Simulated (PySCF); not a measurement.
C2H7BO3 at 5 levels of theory: results, times and hardware

C2H7BO3 (SMILES COCB(O)O) has 13 atoms, and is taken here as neutral and with spin multiplicity 1. An NMR calculation at the B3LYP/pcSseg-1 level (137 basis functions) took 15 s in PySCF, on 1 thread of an Arm Neoverse N1.

Neighbour distances include: C–O 1.39 to 1.40 Å, B–O 1.35 to 1.37 Å, B–C 1.59 Å, O–H 0.96 Å. NMR calculations, run with PySCF 2.14.0 (with in-house routines). Settings: pcSseg-1 (137 functions); density fitting. Each run used 1 thread of an Arm Neoverse N1.

Method     Mean C shielding (ppm)  Mean H shielding (ppm)  HOMO–LUMO gap (eV)  Wall time
KT3        123.2                   28.10                   5.42                25 s
PBE        118.1                   27.85                   5.37                23 s
B3LYP      118.6                   28.12                   7.24                15 s
BHandHLYP  126.2                   28.25                   10.11               15 s
PBE0       124.9                   28.01                   7.89                15 s

On like hardware and at like settings, PBE0 took about 0.64 times as long as PBE. A ratio under one can come from fewer iterations or a quieter host.

Times are wall-clock times, each measured once on a host shared with other jobs, which makes it rough. The results hold for the settings shown, and need not be converged.
